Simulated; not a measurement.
# The cost of calculations on GaH2TeCl2

GaH2TeCl2 has 6 atoms, and is taken here with a charge of +1 and with spin multiplicity 1. A run at the r²SCAN-D4/def2-SVP level (104 basis functions) took 1.7 s, on 2 threads of an Intel Xeon Platinum 8375C (Ice Lake).

Neighbour distances: Te–Cl 2.34 to 2.35 Å. No bond of normal length joins TeCl2, Ga, H and H, which come within 0.83 Å. Single points, run with an electronic-structure code. Each run used 2 threads of an Intel Xeon Platinum 8375C (Ice Lake).

| Method | Basis | Energy (hartree) | Wall time | Notes |
| --- | --- | --- | --- | --- |
| r²SCAN-D4 | def2-SVP (104 functions) | −3113.72092 | 1.7 s | no search from other starts; core potential |
| HF | STO-3G (65 functions) | −9358.09523 | 4.8 s |  |

No cost ratio is given, since the runs differ in settings.

The r²SCAN-D4/def2-SVP run was launched with `dft run input.yaml --threads 2 --pin off --max-ram 4350MiB --events-out events.jsonl --progress --plain --runs-dir runs`.

Each time is the wall time of a single run on a shared host, where other jobs can slow it. The times of the program are those of a development build of December 2026. Unless noted, its times include a search for a lower state from other starts. Results belong to these settings; their convergence is not shown here.
